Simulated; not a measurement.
# C12H22N2O4V at 5 levels of theory: results, times and hardware

C12H22N2O4V has 41 atoms, and is taken here with a charge of +1 and with spin multiplicity 3, which need not be its ground state. A run at the PBE-QIDH/def2-TZVP level (735 basis functions) needed 16 s, on one NVIDIA H100 GPU and 2 threads of an AMD EPYC 7R13 (Zen 3), building on an earlier run. Every run below took under a minute.

Neighbour distances include: V–O 1.98 to 2.00 Å, V–N 2.21 Å, C–O 1.29 Å, C–N 1.47 Å. Single points, computed with an electronic-structure code. Settings: def2-TZVP (735 functions); unrestricted; no search from other starts; density fitting. Each run used one NVIDIA H100 GPU and 2 threads of an AMD EPYC 7R13 (Zen 3).

| Method | Energy (hartree) | Wall time | Notes |
| --- | --- | --- | --- |
| PBE-D4 | −1824.04570 | 12 s | started from an earlier run |
| r²SCAN-D4 | −1824.80699 | 19 s | started from an earlier run |
| PBE0-D4 | −1824.09812 | 21 s |  |
| ωB97X-V | −1824.89400 | 25 s | started from an earlier run |
| PBE-QIDH | −1823.76246 | 16 s | 23 frozen orbitals; started from an earlier run |

No ratio to PBE-D4 is drawn for the higher levels, because of different settings or a start from an earlier run.

The PBE-QIDH run was launched with `dft run in.yaml --threads 2 --pin off --events-out ev --progress --plain --max-ram 32768MiB --backend cuda --devices 0, --max-vram 18GiB`.

Times are wall-clock times, each measured once on a shared host, where other jobs can slow it. Other jobs may have used the GPU too. The times of the program are those of a development build of December 2026. Results belong to these settings; their convergence is not shown here.
